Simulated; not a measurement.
HfAl95N96 at 2 levels of theory: results, times and hardware

The system is a supercell of composition HfAl95N96. A run at the HSE06 level (192 atoms, 1×1×1 shifted k mesh) took 2.7 min, on one NVIDIA GB200 GPU and 8 threads of an Arm Neoverse V2. Every run below took under five minutes.

Cell: 192 atoms, edges of 12.455, 16.180 and 9.967 Å, angles of 90°, 10.46 Å³ per atom. Single point with forces, populations and analysis of states, run with an electronic-structure code. Settings: plane waves to 420 eV with PAW; a 1×1×1 shifted k mesh; spin-polarised; symmetry off. HSE06 took 2.7 min on one NVIDIA GB200 GPU and 8 threads of an Arm Neoverse V2. Result: gap 1.45 eV, largest force 0.445 eV/Å, net moment 1.00 μB.

Starting cell: 192 atoms, edges of 12.455, 16.180 and 9.967 Å, angles of 90°, 10.46 Å³ per atom. Its atoms' positions may differ from those above. Relaxation of the atoms, run with an electronic-structure code. Further output: populations. Settings: plane waves to 420 eV with PAW; a 1×1×1 shifted k mesh; spin-polarised; symmetry off. PBEsol took 19 s on one NVIDIA GB200 GPU and 8 threads of an Arm Neoverse V2. Result: gap 0.52 eV, net moment 1.00 μB.

The HSE06 run was launched with:
    dft run in.yaml --threads 8 --pin off --max-ram 118750MiB --runs-dir r --events-out ev --progress --plain --backend cuda --devices 0, --max-vram 170GiB

Times are wall-clock times, each measured once on a host shared with other jobs, which makes it rough. Other jobs may have used the GPU too. The program was a development build of December 2026, and later builds may differ in speed. With spin, its times can include a search for a lower state. Gaps lie between the cell's highest filled and lowest empty level on the k mesh. Results belong to these settings; their convergence is not shown here.
